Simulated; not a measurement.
# The cost of calculations on Mg2F5

Mg2F5 has 7 atoms, and is taken here with a charge of −1 and with spin multiplicity 1. A run at the CCSD(T)/def2-SVPD level (157 basis functions) finished in 89 s, on 4 threads of an Arm Neoverse V2, building on an earlier run. Every run below took under five minutes.

Neighbour distances: Mg–Mg 2.56 Å, Mg–F 1.83 to 1.98 Å. Single points, computed with an electronic-structure code. Settings: no search from other starts. Hardware for each run: 4 threads of an Arm Neoverse V2.

| Method | Basis | Energy (hartree) | Correlation energy (hartree) | HOMO–LUMO gap (eV) | Wall time | Notes |
| --- | --- | --- | --- | --- | --- | --- |
| BLYP-D4 | def2-TZVPD (270 functions) | −900.13295 | – | 6.00 | 3.6 s | started from an earlier run |
| revPBE-D4 | def2-TZVPD (270 functions) | −899.87126 | – | 5.95 | 2.9 s | started from an earlier run |
| r²SCAN-D4 | def2-TZVPD (270 functions) | −899.88867 | – | 6.96 | 6.0 s | started from an earlier run |
| PBE0-D4 | def2-TZVPD (270 functions) | −899.44586 | – | 8.57 | 4.7 s | started from an earlier run |
| PBE-QIDH | def2-TZVPD (270 functions) | −899.33553 | – | – | 9.0 s | 7 frozen orbitals; started from an earlier run |
| MP2 | def2-TZVPD (270 functions) | −898.86202 | −1.71778 | – | 5.5 s | 7 frozen orbitals; started from an earlier run |
| RPA@HF | STO-3G (43 functions) | −884.73920 | −0.15719 | – | 0.20 s | 7 frozen orbitals |
| CCSD(T) | def2-SVPD (157 functions) | −897.56842 | −1.14045 | – | 89 s | 7 frozen orbitals; started from an earlier run |

No ratio to BLYP-D4/def2-TZVPD is drawn for the higher levels, because of different settings or a start from an earlier run.

The CCSD(T)/def2-SVPD run was launched with `dft run in.yaml --threads 4 --pin off --events-out ev --progress --plain --max-ram 4787MiB`.

Times are wall-clock times, each measured once on a shared host, where other jobs can slow it. The program was a development build of December 2026, and later builds may differ in speed. The results hold for the settings shown, and need not be converged.
